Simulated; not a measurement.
# What HF and r²SCAN cost for C2H3CaP

C2H3CaP has 7 atoms, and is taken here as neutral and with spin multiplicity 1. A run at the r²SCAN-D4/def2-SVP level (85 basis functions) needed 2.2 s, on 2 threads of an Arm Neoverse V1. Every run below took under ten seconds.

Neighbour distances include: Ca–P 2.61 Å, Ca–C 3.11 Å, C–P 1.72 to 1.89 Å, C–C 1.46 Å. Single points, run with an electronic-structure code. Hardware for each run: 2 threads of an Arm Neoverse V1.
- r²SCAN-D4 (def2-SVP, 85 functions; no search from other starts): 2.2 s; energy −1096.48252 hartree
- HF (STO-3G, 35 functions): 0.18 s; energy −1083.28381 hartree

No ratio is drawn from the two times, since the runs differ in settings.

The r²SCAN-D4/def2-SVP run was launched with `dft run input.yaml --threads 2 --pin off --max-ram 4350MiB --events-out events.jsonl --progress --plain --runs-dir runs`.

Each time is the wall time of a single run on a host shared with other jobs, which makes it rough. The program was a development build of December 2026, and later builds may differ in speed. Unless noted, its times include a search for a lower state from other starts. The results hold for the settings shown, and need not be converged.
